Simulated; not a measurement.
Timings for Hf2Br8: PBE, PBE0 and more

Hf2Br8 has 10 atoms, and is taken here as neutral and with spin multiplicity 1. A run at the PBE0-D4/def2-SVP level (320 basis functions) finished in 43 s, on 6 threads of an Intel Xeon at 2.5 GHz, building on an earlier run. Every run below took under a minute.

Neighbour distances: Hf–Hf 4.30 Å, Hf–Br 2.49 to 2.90 Å. Single points, computed with an electronic-structure code. Settings: def2-SVP (320 functions); no search from other starts; core potential; started from an earlier run. Hardware for each run: 6 threads of an Intel Xeon at 2.5 GHz.

Method     Energy (hartree)  HOMO–LUMO gap (eV)  Dipole (D)  Wall time  Notes
PBE-D4     −20684.39659      3.76                –           14 s
r²SCAN-D4  −20687.43357      4.17                0.04        34 s       also forces
PBE0-D4    −20685.03951      5.66                –           43 s

No ratio to PBE-D4 is drawn for r²SCAN-D4 or PBE0-D4, because of different settings or a start from an earlier run.

The PBE0-D4 run was launched with:
    dft run in.yaml --threads 6 --pin off --events-out ev --progress --plain --max-ram 7833MiB

Each time is the wall time of a single run on a shared host, where other jobs can slow it. The times of the program are those of a development build of December 2026. The results hold for the settings shown, and need not be converged.
